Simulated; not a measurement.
# GaAlH4Cl at 2 levels of theory: results, times and hardware

GaAlH4Cl has 7 atoms, and is taken here with a charge of −1 and with spin multiplicity 1. A run at the r²SCAN-D4/def2-SVPD level (121 basis functions) took 2.1 s, on 2 threads of an Arm Neoverse V2.

Neighbour distances: Ga–Cl 2.40 Å, Al–Cl 2.13 Å, Al–H 1.59 to 1.60 Å. No bond of normal length joins GaAlH3Cl and H, which come within 2.03 Å. Single points, computed with an electronic-structure code. Each run used 2 threads of an Arm Neoverse V2.
- r²SCAN-D4 (def2-SVPD, 121 functions; no search from other starts): 2.1 s; energy −2629.42691 hartree
- HF (STO-3G, 40 functions): 0.54 s; energy −2596.66380 hartree

No cost ratio is given, since the runs differ in settings.

The r²SCAN-D4/def2-SVPD run was launched with `dft run input.yaml --threads 2 --pin off --max-ram 4350MiB --events-out events.jsonl --progress --plain --runs-dir runs`.

Each time is the wall time of a single run on a host shared with other jobs, which makes it rough. The program was a development build of December 2026, and later builds may differ in speed. Unless noted, its times include a search for a lower state from other starts. The results hold for the settings shown, and need not be converged.
